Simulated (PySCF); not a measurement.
# YbH3O3: results and run times by method

YbH3O3 has 7 atoms, and is taken here as neutral and with spin multiplicity 1. A run at the B3LYP level (90 basis functions) needed 2.3 s in PySCF, on 2 threads of an AMD EPYC 9R45 (Zen 5), building on an earlier run. Every run below took under ten seconds.

Neighbour distances: Yb–O 2.01 Å, O–H 0.96 Å. Single points with forces, run with PySCF 2.14.0. Settings: Yb lcecp-1-SVP with ECP59, O def2-SVP, H def2-SVP (90 functions); density fitting; 13 f electrons in the core, outside the multiplicity; started from an earlier run. Each run used 2 threads of an AMD EPYC 9R45 (Zen 5).

| Method | Energy (hartree) | HOMO–LUMO gap (eV) | Dipole (D) | Wall time |
| --- | --- | --- | --- | --- |
| revPBE | −266.85921 | 3.99 | 0.06 | 2.7 s |
| TPSS | −266.91871 | 4.28 | 0.06 | 3.6 s |
| B3LYP | −266.92311 | 5.69 | 0.07 | 2.3 s |
| ωB97X | −266.85048 | 10.65 | 0.07 | 3.0 s |

No ratio to revPBE is drawn for TPSS, B3LYP or ωB97X, because of a start from an earlier run.

The B3LYP run was launched with `OMP_NUM_THREADS=2 python run.py`.

Each time is the wall time of a single run on a host shared with other jobs, which makes it rough. The results hold for the settings shown, and need not be converged.
